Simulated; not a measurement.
# The cost of calculations on CH3AlZn

CH3AlZn has 6 atoms, and is taken here as neutral and with spin multiplicity 1. A run at the r²SCAN-D4/def2-SVP level (78 basis functions) took 2.2 s, on 1 thread of an Arm Neoverse V1. Every run below took under ten seconds.

Neighbour distances include: Zn–Al 2.81 Å, Zn–C 1.95 Å, Al–C 1.96 Å, Al–H 1.55 to 1.59 Å. Single points, run with an electronic-structure code. Hardware for each run: 1 thread of an Arm Neoverse V1.

| Method | Basis | Energy (hartree) | Wall time | Notes |
| --- | --- | --- | --- | --- |
| r²SCAN-D4 | def2-SVP (78 functions) | −2061.16376 | 2.2 s | no search from other starts |
| HF | STO-3G (35 functions) | −2035.32347 | 1.0 s |  |

No ratio is drawn from the two times, since the runs differ in settings.

The r²SCAN-D4/def2-SVP run was launched with `dft run input.yaml --threads 1 --pin off --max-ram 2610MiB --events-out events.jsonl --progress --plain --runs-dir runs`.

Times are wall-clock times, each measured once on a host shared with other jobs, which makes it rough. The times of the program are those of a development build of December 2026. Unless noted, its times include a search for a lower state from other starts. The results hold for the settings shown, and need not be converged.
